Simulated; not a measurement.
# The cost of calculations on CHClGaSi

CHClGaSi (SMILES Cl[SiH][C][Ga]) has 5 atoms, and is taken here as neutral and with spin multiplicity 2. A run at the r²SCAN-D4/def2-SVP level (87 basis functions) needed 3.3 s, on 1 thread of an Intel Xeon 6975P-C (Granite Rapids).

Neighbour distances: Ga–C 2.09 Å, Si–Cl 2.06 Å, Si–C 1.75 Å, Si–H 1.46 Å. Single points, computed with an electronic-structure code. Settings: unrestricted. Hardware for each run: 1 thread of an Intel Xeon 6975P-C (Granite Rapids).

| Method | Basis | Energy (hartree) | Wall time | Notes |
| --- | --- | --- | --- | --- |
| r²SCAN-D4 | def2-SVP (87 functions) | −2712.57825 | 3.3 s | no search from other starts |
| HF | STO-3G (42 functions) | −2679.07512 | 7.2 s |  |

No ratio is drawn from the two times, since the runs differ in settings. ⟨S²⟩ of the unrestricted determinant reaches 2.32, against 0.75 for a pure spin state.

The r²SCAN-D4/def2-SVP run was launched with `dft run input.yaml --threads 1 --pin off --max-ram 2610MiB --events-out events.jsonl --progress --plain --runs-dir runs`.

Times are wall-clock times, each measured once on a host shared with other jobs, which makes it rough. The program was a development build of December 2026, and later builds may differ in speed. Unless noted, its times include a search for a lower state from other starts. The results hold for the settings shown, and need not be converged.
